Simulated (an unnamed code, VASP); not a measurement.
# Cs3ScBr6 at 2 levels of theory: results, times and hardware

The system is a crystal of composition Cs3ScBr6. A relaxation of cell and atoms at the r²SCAN+rVV10 level (10 atoms, 4×4×4 k mesh) finished in 6.3 min in the unnamed code, on 4 threads of an Intel Xeon at 2.5 GHz (Skylake/Cascade Lake).

Starting cell: 10 atoms, space group R-3, edges of 8.088 Å, angles of 64.3°, 40.93 Å³ per atom. Relaxation of cell and atoms, computed with the unnamed code. Further output: fields on a grid. Settings: plane waves to 500 eV with PAW; a 4×4×4 k mesh; no spin polarisation. r²SCAN+rVV10 took 6.3 min on 4 threads of an Intel Xeon at 2.5 GHz (Skylake/Cascade Lake). Result: relaxed volume 40.46 Å³/atom, gap 3.83 eV.

The cell is the same as at the start above. Single point with forces, stress and fields on a grid, run with VASP 6.6.1. Settings: plane waves to 500 eV with PAW (Br, Cs_sv, Sc_sv); a 4×4×4 k mesh; no spin polarisation; PBEsol. Result: gap 3.41 eV, pressure 0.1 GPa, largest force 0.013 eV/Å.

The r²SCAN+rVV10 run was launched with `dft run input.yaml --threads 4 --pin off --max-ram 4608MiB --backend cpu --events-out ev --progress --plain --runs-dir out`.

Times are wall-clock times, each measured once on a shared host, where other jobs can slow it. The unnamed code was a development build of December 2026, and later builds may differ in speed. Gaps are read on the k mesh, which can miss the band edges. The results hold for the settings shown, and need not be converged.
